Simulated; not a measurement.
# SrBrCl at 5 levels of theory: results, times and hardware

The system is a crystal of composition SrBrCl. A run at the HSE06 level (12 atoms, 2×4×2 k mesh) finished in 2.9 min, on 8 threads of an Arm Neoverse N1. Every run below took under five minutes.

Cell: 12 atoms, space group Pnma, edges of 7.673, 4.787 and 9.893 Å, angles of 90°, 30.28 Å³ per atom. Single points with forces, stress and bands on a path, run with an electronic-structure code. Settings: no spin polarisation. Each run used 8 threads of an Arm Neoverse N1.
- PBE (plane waves to 420 eV with PAW; 4×6×4 mesh): 29 s; gap 4.84 eV, pressure 0.7 GPa, largest force 0.022 eV/Å
- r²SCAN (plane waves to 500 eV with PAW; 4×6×4 mesh): 31 s; gap 5.55 eV, pressure 0.0 GPa, largest force 0.001 eV/Å
- HSE06 (plane waves to 420 eV with PAW; 2×4×2 mesh): 2.9 min; gap 6.05 eV, pressure 0.2 GPa, largest force 0.048 eV/Å
- PBE0 (plane waves to 420 eV with PAW; 2×4×2 mesh; also fields on a grid): 2.8 min; gap 6.76 eV, pressure 0.1 GPa, largest force 0.048 eV/Å

No ratio to PBE is drawn for r²SCAN, HSE06 or PBE0, since the runs differ in settings.

Starting cell: 12 atoms, space group Pnma, edges of 7.564, 4.721 and 9.761 Å, angles of 90°, 29.04 Å³ per atom. Relaxation of cell and atoms, computed with an electronic-structure code. Settings: plane waves to 500 eV with PAW; a 4×6×2 k mesh; no spin polarisation. r²SCAN+rVV10 took 2.2 min on 4 threads of an Arm Neoverse V2. Result: relaxed volume 29.17 Å³/atom, gap 5.55 eV.

The HSE06 run was launched with `dft run input.yaml --threads 8 --pin off --max-ram 11059MiB --backend cpu --events-out ev --progress --plain --runs-dir out`.

Each time is the wall time of a single run on a shared host, where other jobs can slow it. The program was a development build of December 2026, and later builds may differ in speed. Gaps are read on the k mesh, which can miss the band edges. Results belong to these settings; their convergence is not shown here.
